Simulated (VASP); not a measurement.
# Timings for ZnO4: PBE and r²SCAN

The system is a crystal of composition ZnO4. A run at the r²SCAN level (5 atoms, 12×12×12 k mesh) took 12 min in VASP, with 1 MPI rank on an Intel Xeon.

Cell: 5 atoms, space group Im-3m, edges of 4.242 Å, angles of 109.5°, 11.75 Å³ per atom. Single points with populations, run with VASP 6.6.1. Settings: a 12×12×12 k mesh; spin-polarised.
- PBE (plane waves to 520 eV with PAW (O, Zn)): 3.0 min with 1 MPI rank on an Intel Xeon Platinum 8488C (Sapphire Rapids); no gap, pressure 0.2 GPa, net moment 6.00 μB
- r²SCAN (plane waves to 660 eV with PAW (O, Zn)): 12 min with 1 MPI rank on an Intel Xeon; no gap, pressure −4.3 GPa, net moment 6.00 μB

No cost ratio is given, since the runs differ in hardware and settings. The time of r²SCAN includes a first step with PBE, which took 3.7 min.

Each step of the r²SCAN run was launched with `mpirun -np 1 vasp_std > vasp.out`.

Times are wall-clock times, each measured once on a host shared with other jobs, which makes it rough. The results hold for the settings shown, and need not be converged.
